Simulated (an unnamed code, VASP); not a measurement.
# Timings for Mo18S36F: PBE, HSE06 and more

The system is a supercell of composition Mo18S36F with a charge of −1 per cell. A run at the HSE06 level (55 atoms, 1×1×1 shifted k mesh) needed 1.7 min in the unnamed code, on 8 threads of an Intel Xeon 6975P-C (Granite Rapids).

Cell: 55 atoms, edges of 9.367, 9.367 and 12.083 Å, angles of 90°, 90° and 120°, 16.69 Å³ per atom. Single points with forces, run with the unnamed code. Settings: a 1×1×1 shifted k mesh; no spin polarisation. Hardware for each run: 8 threads of an Intel Xeon 6975P-C (Granite Rapids).

| Method | Basis | Gap (eV) | Largest force (eV/Å) | Wall time |
| --- | --- | --- | --- | --- |
| LDA | PAW (an earlier set), 420 eV | 1.55 | 0.409 | 6.7 s |
| PBEsol | PAW (an earlier set), 420 eV | 1.57 | 0.240 | 6.7 s |
| r²SCAN | PAW (an earlier set), 500 eV | 1.75 | 0.239 | 12 s |
| HSE06 | PAW (an earlier set), 420 eV | 2.26 | 0.580 | 1.7 min |

On like hardware and at like settings, HSE06 took about 15 times as long as LDA. No ratio to LDA is drawn for r²SCAN, since the runs differ in settings. From LDA to HSE06 the gap goes from 1.55 to 2.26 eV.

Cell: 55 atoms, edges of 9.367, 9.367 and 12.083 Å, angles of 90°, 90° and 120°, 16.69 Å³ per atom. Its atoms' positions may differ from those above. Single points with forces and stress, computed with VASP 6.6.1. Settings: a 1×1×1 k mesh; no spin polarisation.

| Method | Basis | Largest force (eV/Å) | Hardware | Notes |
| --- | --- | --- | --- | --- |
| PBE | PAW (F, Mo_sv, S), 520 eV | 0.025 | 1 MPI rank, Intel Xeon |  |
| r²SCANh | PAW (F, Mo_sv, S), 580 eV | 0.373 | 1 × NVIDIA H100 + 4 MPI ranks, AMD EPYC 7R13 (Zen 3) | PRECFOCK = Fast |

The HSE06 run was launched with `dft run input.yaml --threads 8 --pin off --max-ram 18841MiB --backend cpu --events-out ev --progress --plain --runs-dir out`.

Times are wall-clock times, each measured once on a shared host, where other jobs can slow it. The times of the unnamed code are those of a development build of December 2026. Gaps lie between the cell's highest filled and lowest empty level on the k mesh. The 1×1×1 mesh is coarse, and a denser one would cost more. The results hold for the settings shown, and need not be converged.
